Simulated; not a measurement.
# WO2 at 6 levels of theory: results, times and hardware

The system is a crystal of composition WO2. A run at the HSE06 level (3 atoms, 5×5×5 k mesh) finished in 59 s, on one NVIDIA H100 GPU and 2 threads of an AMD EPYC 7R13 (Zen 3). Every run below took under five minutes.

Cell: 3 atoms, space group R-3m, edges of 5.054 Å, angles of 37.4°, 14.23 Å³ per atom. Single points with forces, computed with an electronic-structure code. Settings: no spin polarisation.

| Method | Basis | k mesh | Gap (eV) | Pressure (GPa) | Largest force (eV/Å) | Wall time | Hardware | Notes |
| --- | --- | --- | --- | --- | --- | --- | --- | --- |
| PBE | PAW, 420 eV | 10×10×10 | none | −16.9 | 0.104 | 2.6 s | 2 threads, Arm Neoverse V1 | also stress |
| r²SCAN | PAW, 500 eV | 10×10×10 | none | −21.9 | 0.503 | 18 s | 2 threads, Arm Neoverse N1 | also stress and bands on a path |
| HF | PAW, 420 eV | 5×5×5 | 8.22 | −14.2 | 2.674 | 13 s | 1 × NVIDIA H100 + 2 threads, AMD EPYC 7R13 (Zen 3) | also stress |
| HSE06 | PAW, 420 eV | 5×5×5 | none | −24.3 | 0.761 | 59 s | 1 × NVIDIA H100 + 2 threads, AMD EPYC 7R13 (Zen 3) | also stress and bands on a path |
| PBE0 | PAW, 420 eV | 5×5×5 | none | −24.4 | 0.753 | 60 s | 2 threads, Arm Neoverse V1 | also stress |
| PBE0 | PAW, 600 eV | 7×7×7 | none | – | 0.750 | 52 s | 4 threads, Arm Neoverse V2 |  |
| PBEsol0 | PAW, 420 eV | 5×5×5 | none | −28.4 | 0.968 | 59 s | 2 threads, Arm Neoverse V1 | also stress |

No ratio to PBE is drawn for the higher levels, since the runs differ in hardware or settings.

The PBEsol0 run was launched with `dft run input.yaml --threads 2 --pin off --max-ram 5632MiB --backend cpu --events-out ev --progress --plain --runs-dir out`.

Each time is the wall time of a single run on a host shared with other jobs, which makes it rough. Other jobs may have used the GPU too. The times of the program are those of a development build of December 2026. Gaps are read on the k mesh, which can miss the band edges. The 5×5×5 mesh is coarse, and a denser one would cost more. Results belong to these settings; their convergence is not shown here.
